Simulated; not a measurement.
# Si12CN15H: results and run times by method

The system is a supercell of composition Si12CN15H with a charge of +1 per cell. A run at the HSE06 level (29 atoms, 1×1×1 shifted k mesh) needed 52 s, on 8 threads of an Arm Neoverse N1, building on an earlier run. Every run below took under a minute.

Cell: 29 atoms, edges of 7.663, 7.663 and 5.852 Å, angles of 90°, 90° and 120°, 10.26 Å³ per atom. Single points with forces, run with an electronic-structure code. Settings: a 1×1×1 shifted k mesh; spin-polarised; total moment held. Each one ran with 8 threads of an Arm Neoverse N1.
- PBE (plane waves to 550 eV with PAW (an earlier set)): 8.0 s; gap 0.20 eV, largest force 0.010 eV/Å, net moment 1.00 μB
- r²SCAN (plane waves to 500 eV with PAW (an earlier set)): 12 s; gap 0.22 eV, largest force 0.325 eV/Å, net moment 1.00 μB
- HSE06 (plane waves to 420 eV with PAW (an earlier set); started from an earlier run; also populations, field gradients and analysis of states): 52 s; gap 0.71 eV, largest force 0.951 eV/Å, net moment 1.00 μB

No ratio to PBE is drawn for r²SCAN or HSE06, since the runs differ in settings. At one k point in this cell, the results of HSE06 may be off.

The HSE06 run was launched with `dft run input.yaml --threads 8 --pin off --max-ram 19783MiB --backend cpu --events-out ev --progress --plain --runs-dir out`.

Each time is the wall time of a single run on a host shared with other jobs, which makes it rough. The program was a development build of December 2026, and later builds may differ in speed. With spin, its times can include a search for a lower state. Gaps lie between the cell's highest filled and lowest empty level on the k mesh. The 1×1×1 mesh is coarse, and a denser one would cost more. The results hold for the settings shown, and need not be converged.
